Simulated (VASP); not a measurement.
# Hg2S: results and run times by method

The system is a crystal of composition Hg2S. A run at the r²SCAN level (3 atoms, 10×10×8 k mesh) needed 12 min in VASP, with 1 MPI rank on an Intel Xeon.

Cell: 3 atoms, space group P4/mmm, edges of 5.263, 5.263 and 5.488 Å, angles of 90°, 50.67 Å³ per atom. Single points with forces and stress, computed with VASP 6.6.1. Settings: no spin polarisation.

| Method | Basis | k mesh | Gap (eV) | Pressure (GPa) | Wall time | Hardware |
| --- | --- | --- | --- | --- | --- | --- |
| PBE | PAW (Hg, S), 520 eV | 10×10×12 | none | 0.1 | 2.7 min | 1 MPI rank, AMD EPYC (Zen 5) |
| r²SCAN | PAW (Hg, S), 550 eV | 10×10×8 | none | −0.5 | 12 min | 1 MPI rank, Intel Xeon |

No ratio is drawn from the two times, since the runs differ in hardware and settings. The time of r²SCAN includes a first step with PBE, which took 2.7 min.

Each step of the r²SCAN run was launched with `mpirun -np 1 vasp_std > vasp.out`.

Each time is the wall time of a single run on a shared host, where other jobs can slow it. The results hold for the settings shown, and need not be converged.
